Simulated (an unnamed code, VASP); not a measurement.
# SnI2: results and run times by method

The system is a crystal of composition SnI2. A relaxation of cell and atoms at the r²SCAN+rVV10 level (6 atoms, 4×4×4 k mesh) took 2.0 min in the unnamed code, on 2 threads of an Intel Xeon Platinum 8488C (Sapphire Rapids).

Starting cell: 6 atoms, space group I-42d, edges of 6.705 Å, angles of 111.2°, 111.2° and 106.1°, 38.59 Å³ per atom. Relaxation of cell and atoms, computed with the unnamed code. Settings: plane waves to 500 eV with PAW; a 4×4×4 k mesh; no spin polarisation. r²SCAN+rVV10 took 2.0 min on 2 threads of an Intel Xeon Platinum 8488C (Sapphire Rapids). Result: relaxed volume 40.16 Å³/atom, gap 1.61 eV.

The cell is the same as at the start above. Single point with forces, stress and fields on a grid, computed with VASP 6.6.1. Settings: plane waves to 500 eV with PAW (I, Sn_d); a 4×4×4 k mesh; no spin polarisation; PBEsol. Result: gap 1.29 eV, pressure 0.0 GPa, largest force 0.005 eV/Å.

The r²SCAN+rVV10 run was launched with `dft run input.yaml --threads 2 --pin off --max-ram 2211MiB --backend cpu --events-out ev --progress --plain --runs-dir out`.

Each time is the wall time of a single run on a shared host, where other jobs can slow it. The times of the unnamed code are those of a development build of December 2026. Gaps are read on the k mesh, which can miss the band edges. Results belong to these settings; their convergence is not shown here.
